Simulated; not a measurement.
# TiC3: results and run times by method

The system is a crystal of composition TiC3. A run at the r²SCAN level (16 atoms, 8×8×4 k mesh) finished in 39 s, on 1 thread of an AMD EPYC 9R45 (Zen 5).

Cell: 16 atoms, space group Pmma, edges of 4.729, 4.261 and 10.550 Å, angles of 90°, 13.29 Å³ per atom. Single points with forces and stress, run with an electronic-structure code. Settings: an 8×8×4 k mesh; no spin polarisation. Hardware for each run: 1 thread of an AMD EPYC 9R45 (Zen 5).
- PBE (plane waves to 420 eV with PAW; also bands on a path, DOS and populations): 82 s; no gap, pressure 0.0 GPa, largest force 0.002 eV/Å
- r²SCAN (plane waves to 500 eV with PAW): 39 s; no gap, pressure −2.1 GPa, largest force 0.158 eV/Å

No cost ratio is given, since the runs differ in settings.

The r²SCAN run was launched with `dft run input.yaml --threads 1 --pin off --max-ram 2560MiB --backend cpu --events-out ev --progress --plain --runs-dir out`.

Times are wall-clock times, each measured once on a shared host, where other jobs can slow it. The program was a development build of December 2026, and later builds may differ in speed. The results hold for the settings shown, and need not be converged.
